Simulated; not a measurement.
# The cost of calculations on CdAl47N47

The system is a supercell of composition CdAl47N47 with a charge of +2 per cell. A run at the HSE06 level (95 atoms, 1×1×1 shifted k mesh) needed 12 s, on one NVIDIA H100 GPU and 4 threads of an AMD EPYC 7R13 (Zen 3), building on an earlier run. Every run below took under a minute.

Cell: 95 atoms, edges of 10.843, 10.843 and 10.036 Å, angles of 90°, 90° and 120°, 10.76 Å³ per atom. Single points with forces, computed with an electronic-structure code. Settings: no spin polarisation. Each one ran with one NVIDIA H100 GPU and 4 threads of an AMD EPYC 7R13 (Zen 3).
- PBE (plane waves to 420 eV with PAW; 2×2×2 shifted mesh; started from an earlier run; also populations and analysis of states): 5.2 s; gap 1.46 eV, largest force 0.024 eV/Å
- r²SCAN (plane waves to 500 eV with PAW; 1×1×1 shifted mesh): 3.7 s; gap 1.77 eV, largest force 0.157 eV/Å
- HSE06 (plane waves to 420 eV with PAW; 1×1×1 shifted mesh; started from an earlier run; also populations and analysis of states): 12 s; gap 2.42 eV, largest force 0.390 eV/Å

No ratio to PBE is drawn for r²SCAN or HSE06, since the runs differ in settings.

Times are wall-clock times, each measured once on a shared host, where other jobs can slow it. Other jobs may have used the GPU too. The program was a development build of December 2026, and later builds may differ in speed. Gaps lie between the cell's highest filled and lowest empty level on the k mesh. The results hold for the settings shown, and need not be converged.
